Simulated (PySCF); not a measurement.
# The cost of calculations on C7H5N3

C7H5N3 (SMILES C=Nc1ccc(C#N)nc1) has 15 atoms, and is taken here as neutral and with spin multiplicity 1. A TDDFT calculation at the PBE0/def2-SVPD level (240 basis functions) needed 54 s in PySCF, on 1 thread of an Arm Neoverse V1. Every run below took under a minute.

Neighbour distances: C–N 1.15 to 1.37 Å, C–C 1.38 to 1.42 Å, C–H 1.08 to 1.09 Å. TDDFT calculations with polarisability, run with PySCF 2.14.0 (with in-house routines). Settings: density fitting. Each one ran with 1 thread of an Arm Neoverse V1.

| Method | Basis | Lowest singlet excitation (eV) | HOMO–LUMO gap (eV) | Wall time | Notes |
| --- | --- | --- | --- | --- | --- |
| LC-ωPBE | 6-31G (100 functions) | 4.37 | 9.61 | 14 s | 3 singlets and 5 triplets; Tamm–Dancoff; continuum solvent, dichloromethane |
| PBE0 | def2-SVPD (240 functions) | 3.96 | 5.08 | 54 s | 6 singlets and 2 triplets; also fields on a grid |

No ratio is drawn from the two times, since the runs differ in settings.

Each time is the wall time of a single run on a host shared with other jobs, which makes it rough. The results hold for the settings shown, and need not be converged.
